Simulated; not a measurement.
# Timings for CH4OSiTe: HF and r²SCAN

CH4OSiTe (SMILES C[SiH]1O[Te]1) has 8 atoms, and is taken here as neutral and with spin multiplicity 1. A run at the r²SCAN-D4/def2-SVP level (92 basis functions) needed 1.4 s, on 1 thread of an Intel Xeon 6975P-C (Granite Rapids). Every run below took under ten seconds.

Neighbour distances include: Si–Te 2.52 Å, Te–O 2.19 Å, Si–O 1.58 Å, Si–C 1.88 Å. Single points, run with an electronic-structure code. Hardware for each run: 1 thread of an Intel Xeon 6975P-C (Granite Rapids).
- r²SCAN-D4 (def2-SVP, 92 functions; no search from other starts; core potential): 1.4 s; energy −673.09162 hartree
- HF (STO-3G, 50 functions): 0.44 s; energy −6946.28917 hartree

No ratio is drawn from the two times, since the runs differ in settings.

The r²SCAN-D4/def2-SVP run was launched with `dft run input.yaml --threads 1 --pin off --max-ram 2610MiB --events-out events.jsonl --progress --plain --runs-dir runs`.

Times are wall-clock times, each measured once on a shared host, where other jobs can slow it. The program was a development build of December 2026, and later builds may differ in speed. Unless noted, its times include a search for a lower state from other starts. The results hold for the settings shown, and need not be converged.
